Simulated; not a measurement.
The cost of calculations on VMn2O3

The system is a crystal of composition VMn2O3. A run at the r²SCAN level (6 atoms, 8×8×8 k mesh) took 1.7 min, on 1 thread of an Intel Xeon at 2.7 GHz. Every run below took under five minutes.

Cell: 6 atoms, space group P4/mmm, edges of 3.887, 3.887 and 3.978 Å, angles of 90°, 10.02 Å³ per atom. Single points with forces, stress and populations, computed with an electronic-structure code. Settings: an 8×8×8 k mesh; spin-polarised. Each one ran with 1 thread of an Intel Xeon at 2.7 GHz.

Method  Basis        Gap (eV)  Pressure (GPa)  Net moment (μB)  Wall time  Notes
PBE     PAW, 420 eV  none      0.0             4.60             95 s       started from an earlier run; also bands on a path, DOS, Bader charges and fields on a grid
r²SCAN  PAW, 500 eV  none      4.2             5.19             1.7 min

No ratio is drawn from the two times, since the runs differ in settings.

The r²SCAN run was launched with:
    dft run input.yaml --threads 1 --pin off --max-ram 2560MiB --backend cpu --events-out ev --progress --plain --runs-dir out

Times are wall-clock times, each measured once on a shared host, where other jobs can slow it. The times of the program are those of a development build of December 2026. With spin, its times can include a search for a lower state. Some runs may not have reached the lowest state. Results belong to these settings; their convergence is not shown here.
